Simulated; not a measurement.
# C2H8BeSi: results and run times by method

C2H8BeSi (SMILES [CH3][Be][CH2][SiH3]) has 12 atoms, and is taken here as neutral and with spin multiplicity 1. A run at the CCSD(T)/def2-SVP level (95 basis functions) took 4.8 s, on 2 threads of an Arm Neoverse V1. Every run below took under ten seconds.

Neighbour distances: Si–C 1.88 Å, Be–C 1.68 Å, Si–H 1.50 Å, C–H 1.11 Å. Single points, computed with an electronic-structure code. Hardware for each run: 2 threads of an Arm Neoverse V1.
- PBE0 (def2-TZVPD, 211 functions; also forces): 6.3 s; energy −385.05515 hartree, HOMO–LUMO gap 7.93 eV, dipole 1.14 D
- MP2 (def2-TZVPP, 235 functions; 7 frozen orbitals): 4.5 s; energy −384.57465 hartree, correlation energy −0.55941 hartree
- CCSD(T) (def2-SVP, 95 functions; 7 frozen orbitals): 4.8 s; energy −384.30384 hartree, correlation energy −0.49654 hartree

No ratio to PBE0/def2-TZVPD is drawn for MP2/def2-TZVPP or CCSD(T)/def2-SVP, since the runs differ in settings.

Another geometry was used too. Neighbour distances: Si–C 1.90 Å, Be–C 1.72 to 1.73 Å, Si–H 1.47 Å, C–H 1.09 Å. Single point, computed with an electronic-structure code. Settings: def2-SVP (95 functions); no search from other starts. r²SCAN-D4 took 1.7 s on 2 threads of an Arm Neoverse V1. Result: energy −385.00712 hartree.

The CCSD(T)/def2-SVP run was launched with `dft run input.yaml --threads 2 --pin off --max-ram 4350MiB --events-out events.jsonl --progress --plain --runs-dir runs`.

Times are wall-clock times, each measured once on a shared host, where other jobs can slow it. The program was a development build of December 2026, and later builds may differ in speed. Unless noted, its times include a search for a lower state from other starts. The results hold for the settings shown, and need not be converged.
